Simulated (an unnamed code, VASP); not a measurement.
# The cost of calculations on LuAl

The system is a crystal of composition LuAl. A run at the HSE06 level (2 atoms, 3×3×3 k mesh) needed 3.2 min in VASP, with 1 MPI rank on an AMD EPYC 9R45 (Zen 5).

Cell: 2 atoms, space group Pm-3m, edges of 3.697 Å, angles of 90°, 25.26 Å³ per atom. Single points, computed with VASP 6.6.1. Settings: no spin polarisation.
- PBE (plane waves to 600 eV with PAW (Al, Lu); 9×9×9 mesh): 21 s with 1 MPI rank on an AMD EPYC 7R13 (Zen 3); no gap, pressure −7.7 GPa
- HSE06 (plane waves to 520 eV with PAW (Al, Lu); 3×3×3 mesh): 3.2 min with 1 MPI rank on an AMD EPYC 9R45 (Zen 5); no gap, pressure −5.3 GPa

No ratio is drawn from the two times, since the runs differ in hardware and settings. The time of HSE06 includes a first step with PBE, which took 3.9 s.

Another cell: 2 atoms, space group Pm-3m, edges of 3.517 Å, angles of 90°, 21.75 Å³ per atom. Single points with forces and stress, computed with the unnamed code. Settings: no spin polarisation. Hardware for each run: 2 threads of an Arm Neoverse V2.
- PBE (plane waves to 420 eV with PAW; 6×6×6 mesh): no gap, pressure −0.1 GPa
- r²SCAN (plane waves to 500 eV with PAW; 10×10×10 mesh): no gap, pressure −1.5 GPa

Each step of the HSE06 run was launched with `mpirun -np 1 vasp_std > vasp.out`.

Times are wall-clock times, each measured once on a host shared with other jobs, which makes it rough. The 3×3×3 mesh is coarse, and a denser one would cost more. Results belong to these settings; their convergence is not shown here.
